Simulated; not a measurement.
# The cost of calculations on C2H5BeF

C2H5BeF (SMILES C[CH2][Be][F]) has 9 atoms, and is taken here as neutral and with spin multiplicity 1. A run at the CCSD(T)/def2-TZVP level (142 basis functions) finished in 16 s, on 1 thread of an Arm Neoverse V1.

Neighbour distances: Be–F 1.39 Å, C–C 1.54 Å, Be–C 1.68 Å, C–H 1.10 to 1.11 Å. Single points, run with an electronic-structure code. Each run used 1 thread of an Arm Neoverse V1.

| Method | Basis | Energy (hartree) | Correlation energy (hartree) | HOMO–LUMO gap (eV) | Dipole (D) | Wall time | Notes |
| --- | --- | --- | --- | --- | --- | --- | --- |
| PBE0 | def2-TZVPD (181 functions) | −193.74529 | – | 7.95 | 1.45 | 6.0 s | also forces |
| CCSD(T) | def2-TZVP (142 functions) | −193.59914 | −0.71994 | – | – | 16 s | 3 frozen orbitals |

No cost ratio is given, since the runs differ in settings.

Another geometry was used too. Neighbour distances: Be–F 1.38 Å, C–C 1.54 Å, Be–C 1.73 Å, C–H 1.09 Å. Single point, computed with an electronic-structure code. Settings: def2-SVP (76 functions); no search from other starts. r²SCAN-D4 took 1.9 s on 1 thread of an Arm Neoverse V1. Result: energy −193.62824 hartree.

The CCSD(T)/def2-TZVP run was launched with `dft run input.yaml --threads 1 --pin off --max-ram 2610MiB --events-out events.jsonl --progress --plain --runs-dir runs`.

Times are wall-clock times, each measured once on a host shared with other jobs, which makes it rough. The times of the program are those of a development build of December 2026. Unless noted, its times include a search for a lower state from other starts. Results belong to these settings; their convergence is not shown here.
